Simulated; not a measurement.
# CH6N2OSi: results and run times by method

CH6N2OSi (SMILES NC(=O)N[SiH3]) has 11 atoms, and is taken here as neutral and with spin multiplicity 1. A run at the CCSD(T)/def2-TZVPP level (250 basis functions) took 2.5 min, on 4 threads of an Arm Neoverse V1. Every run below took under five minutes.

Neighbour distances include: Si–N 1.75 Å, C–O 1.22 Å, C–N 1.37 Å, Si–H 1.48 to 1.49 Å. Single points, computed with an electronic-structure code. Each one ran with 4 threads of an Arm Neoverse V1.

| Method | Basis | Energy (hartree) | Correlation energy (hartree) | HOMO–LUMO gap (eV) | Dipole (D) | Wall time | Notes |
| --- | --- | --- | --- | --- | --- | --- | --- |
| PBE-D4 | def2-TZVPP (250 functions) | −515.68891 | – | 5.59 | 4.04 | 2.4 s | also forces |
| r²SCAN-D4 | def2-TZVPP (250 functions) | −515.94984 | – | 6.53 | 4.13 | 4.6 s | also forces |
| PBE0-D4 | def2-TZVPP (250 functions) | −515.72386 | – | 8.04 | – | 2.6 s |  |
| ωB97M-V | def2-TZVPP (250 functions) | −515.99147 | – | 11.88 | 4.15 | 11 s | also forces |
| ωB97X-V | def2-TZVPP (250 functions) | −515.97647 | – | 12.41 | – | 7.5 s |  |
| B2PLYP | def2-TZVPP (250 functions) | −515.80470 | – | – | – | 5.5 s | 9 frozen orbitals |
| MP2 | def2-QZVPP (478 functions) | −515.23757 | −0.99600 | – | – | 21 s | 9 frozen orbitals |
| CCSD(T) | def2-TZVPP (250 functions) | −515.21992 | −0.99811 | – | – | 2.5 min | 9 frozen orbitals |

At the same numerical settings on the same kind of machine, r²SCAN-D4/def2-TZVPP took about 1.9 times as long as PBE-D4/def2-TZVPP, and ωB97M-V/def2-TZVPP about 4.4 times. No ratio to PBE-D4/def2-TZVPP is drawn for the other higher levels, since the runs differ in settings.

The CCSD(T)/def2-TZVPP run was launched with `dft run in.yaml --threads 4 --pin off --events-out ev --progress --plain --max-ram 10444MiB`.

Times are wall-clock times, each measured once on a shared host, where other jobs can slow it. The program was a development build of December 2026, and later builds may differ in speed. Unless noted, its times include a search for a lower state from other starts. The results hold for the settings shown, and need not be converged.
